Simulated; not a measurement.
# How long does CCSD(T) take for CH6KOSi?

CH6KOSi (SMILES CO[SiH3].[K+]) has 10 atoms, and is taken here with a charge of +1 and with spin multiplicity 1. A run at the CCSD(T)/def2-TZVPPD level (263 basis functions) needed 2.8 min, on 4 threads of an Arm Neoverse V1. Every run below took under five minutes.

Neighbour distances: Si–O 1.67 Å, C–O 1.43 Å, Si–H 1.48 to 1.49 Å, C–H 1.09 Å. No bond of normal length joins K and CH6OSi, which come within 3.94 Å. Single points, computed with an electronic-structure code. Settings: def2-TZVPPD (263 functions). Hardware for each run: 4 threads of an Arm Neoverse V1.

| Method | Energy (hartree) | Correlation energy (hartree) | HOMO–LUMO gap (eV) | Wall time | Notes |
| --- | --- | --- | --- | --- | --- |
| PBE-D4 | −1005.75734 | – | – | 2.8 s |  |
| r²SCAN-D4 | −1006.14351 | – | – | 5.5 s |  |
| B3LYP-D4 | −1006.32425 | – | – | 4.2 s |  |
| PBE0-D4 | −1005.84657 | – | 6.03 | 3.8 s |  |
| ωB97M-V | −1006.16559 | – | – | 14 s |  |
| CCSD(T) | −1005.02964 | −0.76939 | – | 2.8 min | 12 frozen orbitals |

With matching settings and hardware, r²SCAN-D4 took about 2.0 times as long as PBE-D4, ωB97M-V about 4.9 times and CCSD(T) about 60 times.

The CCSD(T) run was launched with `dft run in.yaml --threads 4 --pin off --events-out ev --progress --plain --max-ram 9574MiB`.

Each time is the wall time of a single run on a shared host, where other jobs can slow it. The program was a development build of December 2026, and later builds may differ in speed. Unless noted, its times include a search for a lower state from other starts. The results hold for the settings shown, and need not be converged.
